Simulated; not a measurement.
# Timings for GaH3O2: PBE and BHLYP

GaH3O2 has 6 atoms, and is taken here as neutral and with spin multiplicity 1. A geometry optimisation at the BHLYP/def2-SVP level (75 basis functions) took 27 s, on 1 thread of an Arm Neoverse V1. Every run below took under a minute.

Neighbour distances at the start: Ga–O 1.82 Å, O–H 0.95 to 0.98 Å. No bond of normal length joins GaHO and H2O, which come within 1.93 Å. Geometry optimisation, run with an electronic-structure code. Settings: def2-SVP (75 functions). BHLYP took 27 s on 1 thread of an Arm Neoverse V1. Result: energy −2076.67833 hartree, dipole 1.69 D.

Neighbour distances at the start: Ga–O 1.87 Å, O–H 0.97 to 1.00 Å. No bond of normal length joins GaHO and H2O, which come within 2.03 Å. Geometry optimisation, run with an electronic-structure code. Settings: def2-TZVP (128 functions). PBE took 7.2 s on 4 threads of an Arm Neoverse V2. Result: energy −2076.77251 hartree, dipole 1.30 D.

The BHLYP/def2-SVP run was launched with `dft run input.yaml --threads 1 --pin off --max-ram 2048MiB --backend cpu --events-out ev --progress --plain --runs-dir out`.

Times are wall-clock times, each measured once on a host shared with other jobs, which makes it rough. The times of the program are those of a development build of December 2026. Unless noted, its times include a search for a lower state from other starts. The results hold for the settings shown, and need not be converged.
